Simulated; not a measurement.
# C6H7ClO2: results and run times by method

C6H7ClO2 (SMILES CC1=CC(C(=O)O)C1Cl) has 16 atoms, and is taken here as neutral and with spin multiplicity 1. A run at the CCSD(T)/def2-SVP level (165 basis functions) finished in 71 s, on 4 threads of an Arm Neoverse V1. Every run below took under five minutes.

Neighbour distances include: C–Cl 1.81 Å, C–O 1.21 to 1.36 Å, C–C 1.36 to 1.58 Å, O–H 0.98 Å. Single points, computed with an electronic-structure code. Each run used 4 threads of an Arm Neoverse V1.
- MP2 (def2-TZVPP, 388 functions; 13 frozen orbitals): 19 s; energy −842.26189 hartree, correlation energy −1.62566 hartree
- CCSD(T) (def2-SVP, 165 functions; 13 frozen orbitals): 71 s; energy −841.45065 hartree, correlation energy −1.40892 hartree

No cost ratio is given, since the runs differ in settings.

Another geometry was used too. Neighbour distances include: C–Cl 1.78 Å, C–O 1.20 to 1.33 Å, C–C 1.33 to 1.56 Å, O–H 0.97 Å. Single point, run with an electronic-structure code. Settings: def2-SVP (165 functions); no search from other starts. r²SCAN-D4 took 2.8 s on 4 threads of an Arm Neoverse V1. Result: energy −842.80518 hartree.

The CCSD(T)/def2-SVP run was launched with `dft run input.yaml --threads 4 --pin off --max-ram 7830MiB --events-out events.jsonl --progress --plain --runs-dir runs`.

Each time is the wall time of a single run on a host shared with other jobs, which makes it rough. The program was a development build of December 2026, and later builds may differ in speed. Unless noted, its times include a search for a lower state from other starts. Results belong to these settings; their convergence is not shown here.
